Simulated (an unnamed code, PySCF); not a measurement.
C3H4N at 8 levels of theory: results, times and hardware

C3H4N has 8 atoms, and is taken here with a charge of −1 and with spin multiplicity 1. A run at the CCSD(T)/def2-TZVPPD level (216 basis functions) finished in 2.0 min in the unnamed code, on 2 threads of an Arm Neoverse V1.

Neighbour distances: C–N 1.18 Å, C–C 1.38 to 1.50 Å, C–H 1.09 to 1.11 Å. Single points, run with the unnamed code. Settings: def2-TZVPPD (216 functions). Each run used 2 threads of an Arm Neoverse V1.

Method     Energy (hartree)  Correlation energy (hartree)  HOMO–LUMO gap (eV)  Wall time  Notes
PBE-D4     −171.30806        –                             –                   2.6 s
r²SCAN-D4  −171.41879        –                             –                   6.0 s
B3LYP-D4   −171.53882        –                             –                   6.5 s
PBE0-D4    −171.31476        –                             3.37                6.5 s
ωB97M-V    −171.44882        –                             –                   15 s
CCSD(T)    −171.15594        −0.75552                      –                   2.0 min    4 frozen orbitals

On like hardware and at like settings, r²SCAN-D4 took about 2.3 times as long as PBE-D4, ωB97M-V about 5.6 times and CCSD(T) about 45 times. The highest filled level lies above zero in at least one run, where the extra charge is then held only by the finite basis.

Another geometry was used too. Neighbour distances: C–N 1.18 Å, C–C 1.35 to 1.50 Å, C–H 1.09 to 1.11 Å. NMR calculations, run with PySCF 2.14.0 (with in-house routines). Settings: pcSseg-1 (88 functions); density fitting. Each one ran with 1 thread of an AMD EPYC 9R14 (Zen 4).

Method  Mean C shielding (ppm)  Mean H shielding (ppm)  HOMO–LUMO gap (eV)  Notes
PBE     123.8                   30.02                   2.91
PBE0    129.3                   30.30                   4.85                also field gradients and a triplet excitation

The CCSD(T)/def2-TZVPPD run was launched with:
    dft run in.yaml --threads 2 --pin off --events-out ev --progress --plain --max-ram 4352MiB

Times are wall-clock times, each measured once on a shared host, where other jobs can slow it. The unnamed code was a development build of December 2026, and later builds may differ in speed. Unless noted, its times include a search for a lower state from other starts. Results belong to these settings; their convergence is not shown here.
